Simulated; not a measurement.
# CH3FO at 8 levels of theory: results, times and hardware

CH3FO (SMILES COF) has 6 atoms, and is taken here as neutral and with spin multiplicity 1. A run at the CCSD(T)/def2-QZVPP level (258 basis functions) took 62 s, on 4 threads of an Intel Xeon at 2.5 GHz (Skylake/Cascade Lake).

Neighbour distances: O–F 1.42 Å, C–O 1.40 Å, C–H 1.09 Å. Single points, computed with an electronic-structure code. Each one ran with 4 threads of an Intel Xeon at 2.5 GHz (Skylake/Cascade Lake).

| Method | Basis | Energy (hartree) | Correlation energy (hartree) | Wall time | Notes |
| --- | --- | --- | --- | --- | --- |
| LDA | def2-TZVPP | −213.39262 | – | 0.86 s |  |
| PBE-D4 | def2-TZVPP | −214.72158 | – | 1.2 s |  |
| r²SCAN-D4 | def2-TZVPP | −214.83792 | – | 1.9 s |  |
| B3LYP-D4 | def2-TZVPP | −214.94813 | – | 1.4 s |  |
| PBE0-D4 | def2-SVP (57 functions) | −214.45288 | – | 0.73 s |  |
| ωB97M-V | def2-TZVPP | −214.86785 | – | 4.1 s |  |
| B2PLYP | def2-TZVPP | −214.79933 | – | 2.8 s | 3 frozen orbitals |
| CCSD(T) | def2-TZVPP | −214.57456 | −0.71330 | 8.4 s | 3 frozen orbitals |
| CCSD(T) | def2-QZVPP (258 functions) | −214.63575 | −0.76504 | 62 s | 3 frozen orbitals |

At the same numerical settings on the same kind of machine, ωB97M-V/def2-TZVPP took about 3.5 times as long as PBE-D4/def2-TZVPP, B2PLYP/def2-TZVPP about 2.3 times and CCSD(T)/def2-TZVPP about 7.1 times. No ratio to PBE-D4/def2-TZVPP is drawn for PBE0-D4/def2-SVP or CCSD(T)/def2-QZVPP, since the runs differ in settings.

The CCSD(T)/def2-QZVPP run was launched with `dft run input.yaml --threads 4 --pin off --max-ram 10240MiB --backend cpu --events-out ev --progress --plain --runs-dir out`.

Each time is the wall time of a single run on a shared host, where other jobs can slow it. The program was a development build of December 2026, and later builds may differ in speed. Unless noted, its times include a search for a lower state from other starts. The results hold for the settings shown, and need not be converged.
